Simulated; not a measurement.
# SiN2H5O at 4 levels of theory: results, times and hardware

SiN2H5O has 9 atoms, and is taken here as neutral and with spin multiplicity 2. A run at the MP2/def2-SVP level (85 basis functions) finished in 5.1 s, on 1 thread of an Arm Neoverse V2. Every run below took under a minute.

Neighbour distances: Si–O 1.68 Å, Si–N 1.71 Å, Si–H 1.51 Å, N–H 1.01 to 1.02 Å. Single points, computed with an electronic-structure code. Settings: def2-SVP (85 functions); unrestricted. Each run used 1 thread of an Arm Neoverse V2.
- PBE: 9.6 s; energy −476.63844 hartree
- HF: 5.7 s; energy −475.42075 hartree
- B3LYP: 10 s; energy −477.02753 hartree
- MP2 (8 frozen orbitals): 5.1 s; energy −475.99553 hartree, correlation energy −0.57478 hartree

No ratio to PBE is drawn for B3LYP or MP2, because of searches for a lower state.

The MP2 run was launched with `dft run input.yaml --threads 1 --pin off --max-ram 3480MiB --events-out events.jsonl --progress --plain --runs-dir runs`.

Each time is the wall time of a single run on a shared host, where other jobs can slow it. The program was a development build of December 2026, and later builds may differ in speed. Unless noted, its times include a search for a lower state from other starts. Results belong to these settings; their convergence is not shown here.
